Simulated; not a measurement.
# CH2FSn: results and run times by method

CH2FSn (SMILES [CH2]=[Sn-][F]) has 5 atoms, and is taken here with a charge of −1 and with spin multiplicity 1. A run at the CCSD(T)/def2-SVPD level (91 basis functions) finished in 7.5 s, on 1 thread of an Intel Xeon 6975P-C (Granite Rapids). Every run below took under ten seconds.

Neighbour distances: Sn–F 2.07 Å, Sn–C 2.04 Å, C–H 1.10 Å. Single points, computed with an electronic-structure code. Settings: core potential. Each run used 1 thread of an Intel Xeon 6975P-C (Granite Rapids).
- PBE0 (def2-TZVPD, 151 functions; also forces): 3.3 s; energy −353.41622 hartree, HOMO–LUMO gap 4.01 eV
- MP2 (def2-TZVPPD, 167 functions; 6 frozen orbitals): 3.9 s; energy −352.65870 hartree, correlation energy −0.76770 hartree
- CCSD(T) (def2-SVPD, 91 functions; 6 frozen orbitals): 7.5 s; energy −352.23379 hartree, correlation energy −0.51401 hartree

No ratio to PBE0/def2-TZVPD is drawn for MP2/def2-TZVPPD or CCSD(T)/def2-SVPD, since the runs differ in settings.

Another geometry was used too. Neighbour distances: Sn–F 2.24 Å, Sn–C 2.04 Å, C–H 1.09 to 1.10 Å. Single point, run with an electronic-structure code. Settings: def2-SVPD (91 functions); no search from other starts; core potential. r²SCAN-D4 took 1.2 s on 1 thread of an Intel Xeon 6975P-C (Granite Rapids). Result: energy −353.39776 hartree, HOMO–LUMO gap 2.93 eV.

The highest filled level lies above zero in at least one run, where the extra charge is then held only by the finite basis.

The CCSD(T)/def2-SVPD run was launched with `dft run input.yaml --threads 1 --pin off --max-ram 2610MiB --events-out events.jsonl --progress --plain --runs-dir runs`.

Each time is the wall time of a single run on a host shared with other jobs, which makes it rough. The program was a development build of December 2026, and later builds may differ in speed. Unless noted, its times include a search for a lower state from other starts. The results hold for the settings shown, and need not be converged.
